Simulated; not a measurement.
# What PBEsol and HSE06 cost for AuGa32As32

The system is a supercell of composition AuGa32As32 with a charge of +1 per cell. A run at the HSE06 level (65 atoms, 1×1×1 shifted k mesh) finished in 43 s, on one NVIDIA GB200 GPU and 8 threads of an Arm Neoverse V2. Every run below took under a minute.

Cell: 65 atoms, edges of 11.320 Å, angles of 90°, 22.32 Å³ per atom. Single point with forces, populations and analysis of states, run with an electronic-structure code. Settings: plane waves to 420 eV with PAW; a 1×1×1 shifted k mesh; no spin polarisation; symmetry off. HSE06 took 43 s on one NVIDIA GB200 GPU and 8 threads of an Arm Neoverse V2. Result: largest force 0.097 eV/Å.

At one k point in this cell, the results of HSE06 may be off.

Starting cell: 65 atoms, edges of 11.320 Å, angles of 90°, 22.32 Å³ per atom. Its atoms' positions may differ from those above. Relaxation of the atoms, run with an electronic-structure code. Further output: populations. Settings: plane waves to 420 eV with PAW; a 1×1×1 shifted k mesh; no spin polarisation; symmetry off. PBEsol took 5.7 s on one NVIDIA GB200 GPU and 8 threads of an Arm Neoverse V2. Result: gap 1.00 eV.

The HSE06 run was launched with `dft run in.yaml --threads 8 --pin off --max-ram 118750MiB --runs-dir r --events-out ev --progress --plain --backend cuda --devices 0, --max-vram 170GiB`.

Times are wall-clock times, each measured once on a shared host, where other jobs can slow it. Other jobs may have used the GPU too. The times of the program are those of a development build of December 2026. Gaps lie between the cell's highest filled and lowest empty level on the k mesh. The results hold for the settings shown, and need not be converged.
